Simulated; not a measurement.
# Timings for Al2H8O7: PBE, PBE0 and more

Al2H8O7 has 17 atoms, and is taken here with a charge of −1 and with spin multiplicity 2. A run at the PBE0-D4/def2-SVP level (174 basis functions) finished in 6.0 s, on 4 threads of an Arm Neoverse V2.

Neighbour distances: Al–Al 2.88 Å, Al–O 1.73 to 2.08 Å, O–H 0.97 to 0.99 Å. Single points, computed with an electronic-structure code. Settings: def2-SVP (174 functions); unrestricted; no search from other starts. Each one ran with 4 threads of an Arm Neoverse V2.
- PBE-D4 (started from an earlier run): 3.9 s; energy −1015.24952 hartree
- PBE0-D4: 6.0 s; energy −1015.29088 hartree
- ωB97X-V (started from an earlier run): 15 s; energy −1015.78932 hartree

No ratio to PBE-D4 is drawn for PBE0-D4 or ωB97X-V, because of different settings or a start from an earlier run. The highest filled level lies above zero in at least one run, where the extra charge is then held only by the finite basis.

The PBE0-D4 run was launched with `dft run in.yaml --threads 4 --pin off --events-out ev --progress --plain --max-ram 4787MiB`.

Each time is the wall time of a single run on a shared host, where other jobs can slow it. The times of the program are those of a development build of December 2026. The results hold for the settings shown, and need not be converged.
